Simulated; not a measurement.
# BaRh2 at 2 levels of theory: results, times and hardware

The system is a crystal of composition BaRh2. A relaxation of cell and atoms at the r²SCAN level (3 atoms, 6×6×6 k mesh) needed 61 s, on 1 thread of a virtual AMD Turin (Zen 5).

Starting cell: 3 atoms, space group I4/mmm, edges of 5.204 Å, angles of 138.6°, 138.6° and 59.9°, 20.31 Å³ per atom. Relaxations of cell and atoms, run with an electronic-structure code. Settings: a 6×6×6 k mesh; no spin polarisation.
- PBE (plane waves to 420 eV with PAW): 54 s on 1 thread of an Arm Neoverse V1; relaxed volume 23.13 Å³/atom, no gap
- r²SCAN (plane waves to 500 eV with PAW): 61 s on 1 thread of a virtual AMD Turin (Zen 5); relaxed volume 22.63 Å³/atom, no gap

No cost ratio is given, since the runs differ in hardware and settings.

The r²SCAN run was launched with `dft run input.yaml --threads 1 --pin off --max-ram 3072MiB --backend cpu --events-out ev --progress --plain --runs-dir out`.

Times are wall-clock times, each measured once on a host shared with other jobs, which makes it rough. The times of the program are those of a development build of December 2026. The results hold for the settings shown, and need not be converged.
